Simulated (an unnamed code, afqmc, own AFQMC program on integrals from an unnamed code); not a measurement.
# The cost of calculations on CH6N3

CH6N3 has 10 atoms, and is taken here with a charge of +1 and with spin multiplicity 1. A run at the CCSD(T)/def2-QZVPP level (408 basis functions) needed 23 s in the unnamed code, on one NVIDIA H100 GPU and 1 thread of an AMD EPYC 7R13 (Zen 3).

Neighbour distances: C–N 1.33 Å, N–H 1.01 Å. Single points, computed with the unnamed code.

| Method | Basis | Energy (hartree) | Correlation energy (hartree) | Wall time | Hardware | Notes |
| --- | --- | --- | --- | --- | --- | --- |
| PBE | def2-TZVP (160 functions) | −205.60642 | – | 3.4 s | 1 thread, AMD EPYC 7R13 (Zen 3) | unrestricted |
| r²SCAN | def2-TZVP (160 functions) | −205.73847 | – | 6.5 s | 1 thread, AMD EPYC 7R13 (Zen 3) | unrestricted |
| HF | def2-TZVP (160 functions) | −204.61533 | – | 12 s | 1 × NVIDIA H100 + 1 thread, AMD EPYC 7R13 (Zen 3) | unrestricted |
| B3LYP | def2-TZVP (160 functions) | −205.85663 | – | 4.5 s | 1 thread, AMD EPYC 7R13 (Zen 3) | unrestricted |
| PBE0 | def2-TZVP (160 functions) | −205.61867 | – | 4.7 s | 1 thread, AMD EPYC 7R13 (Zen 3) | unrestricted |
| ωB97M-V | def2-TZVP (160 functions) | −205.76858 | – | 14 s | 1 thread, AMD EPYC 7R13 (Zen 3) | unrestricted |
| B2PLYP | def2-TZVP (160 functions) | −205.68108 | – | 7.5 s | 1 thread, AMD EPYC 7R13 (Zen 3) | 4 frozen orbitals; unrestricted |
| CCSD(T) | def2-TZVPP (208 functions) | −205.44859 | −0.82799 | 8.0 s | 1 × NVIDIA H100 + 1 thread, AMD EPYC 7R13 (Zen 3) | 4 frozen orbitals |
| CCSD(T) | def2-QZVPP (408 functions) | −205.50712 | −0.87749 | 23 s | 1 × NVIDIA H100 + 1 thread, AMD EPYC 7R13 (Zen 3) | 4 frozen orbitals |

No ratio to PBE/def2-TZVP is drawn for the higher levels, because of different hardware or settings or searches for a lower state.

The geometry is the same as above. Single point, computed with afqmc (an in-house AFQMC program). Settings: def2-TZVP (160 functions); 24 correlated electrons; integrals made beforehand; AFQMC/HF (phaseless, with the HF trial state; statistical error 2.21 millihartree) on one NVIDIA H100 GPU and 2 threads of an AMD EPYC 7R13 (Zen 3). Result: energy −205.43180 hartree.

Neighbour distances at the start: C–N 1.33 Å, N–H 1.01 Å. Geometry optimisations, run with the unnamed code. Settings: def2-SVP (86 functions).

| Method | Energy (hartree) | Wall time | Hardware |
| --- | --- | --- | --- |
| PBE | −205.37837 | 8.4 s | 1 thread, Arm Neoverse V2 |
| B3LYP-D4 | −205.63101 | 13 s | 1 thread, Intel Xeon Platinum 8259CL (Cascade Lake) |
| PBE0 | −205.39240 | 17 s | 1 × NVIDIA H100 + 1 thread, AMD EPYC 7R13 (Zen 3) |

No ratio to PBE is drawn for B3LYP-D4 or PBE0, since the runs differ in hardware or settings.

The CCSD(T)/def2-QZVPP run was launched with `dft run in.yaml --threads 1 --pin off --events-out ev --progress --plain --max-ram 24576MiB --backend cuda --devices 0, --max-vram 18GiB`.

Each time is the wall time of a single run on a shared host, where other jobs can slow it. Other jobs may have used the GPU too. The unnamed code was a development build of December 2026, and later builds may differ in speed. Unless noted, its times include a search for a lower state from other starts. Results belong to these settings; their convergence is not shown here.
